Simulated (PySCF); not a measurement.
# The cost of calculations on C7H6FO

C7H6FO (SMILES CO[C-]1C=C=C(F)C=C1) has 15 atoms, and is taken here with a charge of −1 and with spin multiplicity 1. A TDDFT calculation at the CAM-B3LYP/def2-SVPD level (234 basis functions) finished in 53 s in PySCF, on 1 thread of an Arm Neoverse V1.

Neighbour distances: C–F 1.39 Å, C–O 1.38 to 1.39 Å, C–C 1.39 to 1.41 Å, C–H 1.09 to 1.11 Å. TDDFT calculation with polarisability, run with PySCF 2.14.0 (with in-house routines). Settings: def2-SVPD (234 functions); density fitting. CAM-B3LYP (6 singlets) took 53 s on 1 thread of an Arm Neoverse V1. Result: lowest singlet excitation 3.45 eV, HOMO–LUMO gap 5.67 eV.

The geometry is the same as above. Single point, run with PySCF 2.14.0 (with in-house routines). Settings: ma-def2-SVP (192 functions); density fitting. ωB97X-D3(BJ) took 14 s on 1 thread of an Arm Neoverse V1. Result: energy −445.21254 hartree, HOMO–LUMO gap 7.05 eV.

Each time is the wall time of a single run on a host shared with other jobs, which makes it rough. The results hold for the settings shown, and need not be converged.
